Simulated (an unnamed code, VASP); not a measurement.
# How long does r²SCAN take for Cs3TlCl6?

The system is a periodic cell of composition Cs3TlCl6. A relaxation of cell and atoms at the r²SCAN+rVV10 level (10 atoms, 6×6×4 k mesh) finished in 3.7 min in the unnamed code, on 4 threads of an Intel Xeon Platinum 8488C (Sapphire Rapids).

Starting cell: 10 atoms, edges of 8.216, 8.216 and 8.440 Å, angles of 90°, 90° and 120°, 49.33 Å³ per atom. Relaxation of cell and atoms, computed with the unnamed code. Further output: fields on a grid. Settings: plane waves to 500 eV with PAW; a 6×6×4 k mesh; no spin polarisation. r²SCAN+rVV10 took 3.7 min on 4 threads of an Intel Xeon Platinum 8488C (Sapphire Rapids). Result: relaxed volume 50.07 Å³/atom, gap 3.16 eV.

The cell is the same as at the start above. Single point with forces and stress, computed with VASP 6.6.1. Settings: plane waves to 500 eV with PAW (Cl, Cs_sv, Tl_d); a 4×4×4 k mesh; no spin polarisation; PBEsol. Result: gap 2.78 eV, pressure 0.0 GPa, largest force 0.006 eV/Å.

The r²SCAN+rVV10 run was launched with `dft run input.yaml --threads 4 --pin off --max-ram 4608MiB --backend cpu --events-out ev --progress --plain --runs-dir out`.

Each time is the wall time of a single run on a shared host, where other jobs can slow it. The unnamed code was a development build of December 2026, and later builds may differ in speed. Gaps are read on the k mesh, which can miss the band edges. Results belong to these settings; their convergence is not shown here.
